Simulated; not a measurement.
CaO: results and run times by method

The system is a periodic cell of composition CaO. A run at the PBE0 level (64 atoms, 1×1×1 k mesh) took 17 s, on one NVIDIA GB300 GPU and 8 threads of an Arm Neoverse V2.

Cell: 64 atoms, space group P1, edges of 9.535 Å, angles of 90°, 13.55 Å³ per atom. Single points with forces, populations and analysis of states, run with an electronic-structure code. Settings: plane waves to 420 eV with PAW; a 1×1×1 k mesh; no spin polarisation. Hardware for each run: one NVIDIA GB300 GPU and 8 threads of an Arm Neoverse V2.

Method  Gap (eV)  Largest force (eV/Å)  Wall time  Notes
PBEsol  3.31      1.351                 2.6 s      also stress
PBE0    5.84      1.508                 17 s

No ratio is drawn from the two times, since the runs differ in settings. From PBEsol to PBE0 the gap goes from 3.31 to 5.84 eV. The forces show that the atoms are well away from equilibrium.

Times are wall-clock times, each measured once on a host shared with other jobs, which makes it rough. Other jobs may have used the GPU too. The times of the program are those of a development build of December 2026. Gaps are read on the k mesh, which can miss the band edges. Results belong to these settings; their convergence is not shown here.
